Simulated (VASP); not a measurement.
# What PBE and HSE06 cost for LuLaAs2

The system is a crystal of composition LuLaAs2. A run at the HSE06 level (4 atoms, 4×4×2 k mesh) needed 45 min in VASP, with 1 MPI rank on an Intel Xeon.

Cell: 4 atoms, space group P4/mmm, edges of 4.223, 4.223 and 5.952 Å, angles of 90°, 26.54 Å³ per atom. Single points with forces and stress, computed with VASP 6.6.1. Settings: no spin polarisation.

| Method | Basis | k mesh | Gap (eV) | Pressure (GPa) | Wall time | Hardware |
| --- | --- | --- | --- | --- | --- | --- |
| PBE | PAW (As, La, Lu), 520 eV | 6×6×4 | none | 0.2 | 76 s | 1 MPI rank, AMD EPYC (Zen 5) |
| r²SCAN | PAW (As, La, Lu), 660 eV | 4×4×2 | none | 0.0 | 3.1 min | 1 MPI rank, AMD EPYC (Zen 5) |
| HSE06 | PAW (As, La, Lu), 520 eV | 4×4×2 | none | −0.2 | 45 min | 1 MPI rank, Intel Xeon |

No ratio to PBE is drawn for r²SCAN or HSE06, since the runs differ in hardware or settings. The times of r²SCAN and HSE06 include a first step with PBE, which took 38 s and 33 s.

Starting cell: 4 atoms, space group P4/mmm, edges of 4.229, 4.229 and 5.954 Å, angles of 90°, 26.62 Å³ per atom. Relaxation of cell and atoms, run with VASP 6.6.1. Settings: plane waves to 600 eV with PAW (As, La, Lu); a 6×6×4 k mesh; no spin polarisation. r²SCAN took 22 min with 1 MPI rank on an Intel Xeon (Emerald Rapids). Result: relaxed volume 26.58 Å³/atom, no gap.

The time of r²SCAN includes a first step with PBE, which took 58 s.

Each step of the HSE06 run was launched with `mpirun -np 1 vasp_std > vasp.out`.

Times are wall-clock times, each measured once on a host shared with other jobs, which makes it rough. The 4×4×2 mesh is coarse, and a denser one would cost more. The results hold for the settings shown, and need not be converged.
